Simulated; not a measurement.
# The cost of calculations on C2H6CuIn

C2H6CuIn (SMILES C[CH2][In+][CuH-]) has 10 atoms, and is taken here as neutral and with spin multiplicity 1. A run at the CCSD(T)/def2-SVP level (115 basis functions) took 35 s, on 2 threads of an Arm Neoverse V2.

Neighbour distances include: Cu–In 2.50 Å, In–C 2.21 Å, C–C 1.53 Å, Cu–H 1.54 Å. Single points, computed with an electronic-structure code. Settings: core potential. Hardware for each run: 2 threads of an Arm Neoverse V2.
- MP2 (def2-TZVPP, 260 functions; 11 frozen orbitals): 8.4 s; energy −1908.90269 hartree, correlation energy −1.53674 hartree
- CCSD(T) (def2-SVP, 115 functions; 11 frozen orbitals): 35 s; energy −1907.85633 hartree, correlation energy −0.81463 hartree

No cost ratio is given, since the runs differ in settings.

Another geometry was used too. Neighbour distances include: Cu–In 2.64 Å, In–C 2.33 Å, C–C 1.54 Å, Cu–H 1.46 Å. Single point, run with an electronic-structure code. Settings: def2-SVP (115 functions); no search from other starts; core potential. r²SCAN-D4 took 3.3 s on 2 threads of an Arm Neoverse V2. Result: energy −1910.15632 hartree.

The CCSD(T)/def2-SVP run was launched with `dft run input.yaml --threads 2 --pin off --max-ram 4350MiB --events-out events.jsonl --progress --plain --runs-dir runs`.

Times are wall-clock times, each measured once on a shared host, where other jobs can slow it. The times of the program are those of a development build of December 2026. Unless noted, its times include a search for a lower state from other starts. Results belong to these settings; their convergence is not shown here.
